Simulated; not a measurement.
# Timings for ZrHSeCl3: B3LYP and PBE0

ZrHSeCl3 has 6 atoms, and is taken here with a charge of −1 and with spin multiplicity 2. A run at the PBE0/def2-TZVPD level (244 basis functions) took 27 s, on 2 threads of an Arm Neoverse V2. Every run below took under a minute.

Neighbour distances: Zr–Se 2.55 Å, Zr–Cl 2.31 to 2.32 Å, Se–H 1.48 Å. Single point, computed with an electronic-structure code. Settings: def2-mTZVPP (155 functions); unrestricted; core potential. B3LYP-D3(BJ) took 47 s on 4 threads of an Arm Neoverse V2. Result: energy −3830.28223 hartree.

Another geometry was used too. Neighbour distances: Zr–Se 2.54 Å, Zr–Cl 2.32 to 2.33 Å, Se–H 1.48 Å. Single point, computed with an electronic-structure code. Settings: def2-TZVPD (244 functions); unrestricted; no search from other starts; core potential. PBE0 took 27 s on 2 threads of an Arm Neoverse V2. Result: energy −3829.44718 hartree.

The PBE0/def2-TZVPD run was launched with `dft run input.yaml --threads 2 --pin off --max-ram 5220MiB --events-out events.jsonl --progress --plain --runs-dir runs`.

Times are wall-clock times, each measured once on a host shared with other jobs, which makes it rough. The times of the program are those of a development build of December 2026. Unless noted, its times include a search for a lower state from other starts. The results hold for the settings shown, and need not be converged.
